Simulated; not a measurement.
What r²SCAN and PBE0 cost for C3H7Li

C3H7Li (SMILES [Li][CH2]CC) has 11 atoms, and is taken here as neutral and with spin multiplicity 3, which need not be its ground state. A run at the PBE0/def2-TZVPD level (191 basis functions) took 12 s, on 2 threads of an Intel Xeon at 2.5 GHz (Skylake/Cascade Lake).

Neighbour distances: C–C 1.53 to 1.54 Å, Li–C 2.00 Å, C–H 1.10 to 1.11 Å. Single point, run with an electronic-structure code. Settings: def2-TZVPD (191 functions); unrestricted. PBE0 took 12 s on 2 threads of an Intel Xeon at 2.5 GHz (Skylake/Cascade Lake). Result: energy −125.79852 hartree.

Another geometry was used too. Neighbour distances: C–C 1.53 Å, Li–C 1.92 Å, C–H 1.09 to 1.10 Å. Single point, computed with an electronic-structure code. Settings: def2-SVP (86 functions); unrestricted; no search from other starts. r²SCAN-D4 took 4.5 s on 2 threads of an Intel Xeon at 2.5 GHz (Skylake/Cascade Lake). Result: energy −125.74586 hartree.

The PBE0/def2-TZVPD run was launched with:
    dft run input.yaml --threads 2 --pin off --max-ram 4350MiB --events-out events.jsonl --progress --plain --runs-dir runs

Each time is the wall time of a single run on a host shared with other jobs, which makes it rough. The times of the program are those of a development build of December 2026. Unless noted, its times include a search for a lower state from other starts. The results hold for the settings shown, and need not be converged.
